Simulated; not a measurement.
# Timings for SiO2: PBE, PBE0 and more

SiO2 has 3 atoms, and is taken here as neutral and with spin multiplicity 3, which need not be its ground state. A run at the PBE0-D4/def2-TZVP level (99 basis functions) needed 0.65 s, on 4 threads of an Arm Neoverse V2.

Neighbour distances: Si–O 1.78 Å, O–O 1.34 Å. Single points, run with an electronic-structure code. Settings: def2-TZVP (99 functions); unrestricted; no search from other starts. Hardware for each run: 4 threads of an Arm Neoverse V2.
- PBE-D4 (started from an earlier run): 0.60 s; energy −439.55398 hartree
- r²SCAN-D4 (started from an earlier run): 1.4 s; energy −439.74373 hartree
- PBE0-D4: 0.65 s; energy −439.56257 hartree

No ratio to PBE-D4 is drawn for r²SCAN-D4 or PBE0-D4, because of different settings or a start from an earlier run.

The PBE0-D4 run was launched with `dft run in.yaml --threads 4 --pin off --events-out ev --progress --plain --max-ram 3916MiB`.

Times are wall-clock times, each measured once on a shared host, where other jobs can slow it. The times of the program are those of a development build of December 2026. Results belong to these settings; their convergence is not shown here.
